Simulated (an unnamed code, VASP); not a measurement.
# What PBEsol and HSE06 cost for Ga3AlSb4

The system is an interface cell of composition Ga3AlSb4. A run at the HSE06 level (8 atoms, 4×4×1 k mesh) finished in 52 min in VASP, with 1 MPI rank on an Intel Xeon.

Cell: 8 atoms, edges of 4.323, 4.323 and 12.239 Å, angles of 90°. Single points with forces, stress and fields on a grid, run with VASP 6.6.1. Settings: plane waves to 400 eV with PAW (Al, Ga_d, Sb); no spin polarisation.
- PBEsol (6×6×2 mesh): 2.2 min with 1 MPI rank on an Intel Xeon Platinum 8488C (Sapphire Rapids); gap 0.32 eV, largest force 0.026 eV/Å
- HSE06 (4×4×1 mesh): 52 min with 1 MPI rank on an Intel Xeon; gap 1.11 eV, largest force 0.053 eV/Å

No ratio is drawn from the two times, since the runs differ in hardware and settings. The time of HSE06 includes a first step with PBE, which took 55 s.

The cell is the same as above. Single point with forces, populations and analysis of states, run with the unnamed code. Settings: plane waves to 420 eV with PAW; a 4×4×1 k mesh; no spin polarisation. HSE06 result: gap 1.08 eV, largest force 0.057 eV/Å.

Each step of the HSE06 (VASP) run was launched with `mpirun -np 1 vasp_std > vasp.out`.

Times are wall-clock times, each measured once on a shared host, where other jobs can slow it. The unnamed code was a development build of December 2026. Gaps lie between the cell's highest filled and lowest empty level on the k mesh. The results hold for the settings shown, and need not be converged.
